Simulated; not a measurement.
# AlBSiNH5: results and run times by method

AlBSiNH5 has 9 atoms, and is taken here as neutral and with spin multiplicity 1. A run at the CCSD(T)/def2-TZVPP level (216 basis functions) took 50 s, on 2 threads of an Arm Neoverse V2. Every run below took under a minute.

Neighbour distances include: Al–Si 2.45 Å, Si–N 1.79 Å, Al–B 2.14 Å, B–N 1.41 Å. Single points, computed with an electronic-structure code. Settings: def2-TZVPP (216 functions). Each run used 2 threads of an Arm Neoverse V2.

| Method | Energy (hartree) | Correlation energy (hartree) | HOMO–LUMO gap (eV) | Wall time | Notes |
| --- | --- | --- | --- | --- | --- |
| PBE-D4 | −614.18922 | – | – | 2.3 s |  |
| r²SCAN-D4 | −614.47888 | – | – | 5.5 s |  |
| B3LYP-D4 | −614.64700 | – | – | 3.1 s |  |
| PBE0-D4 | −614.25096 | – | 4.20 | 3.3 s |  |
| ωB97M-V | −614.50462 | – | – | 10 s |  |
| CCSD(T) | −613.52013 | −0.56937 | – | 50 s | 12 frozen orbitals |

With matching settings and hardware, r²SCAN-D4 took about 2.4 times as long as PBE-D4, ωB97M-V about 4.4 times and CCSD(T) about 22 times.

The CCSD(T) run was launched with `dft run in.yaml --threads 2 --pin off --events-out ev --progress --plain --max-ram 4352MiB`.

Times are wall-clock times, each measured once on a host shared with other jobs, which makes it rough. The times of the program are those of a development build of December 2026. Unless noted, its times include a search for a lower state from other starts. Results belong to these settings; their convergence is not shown here.
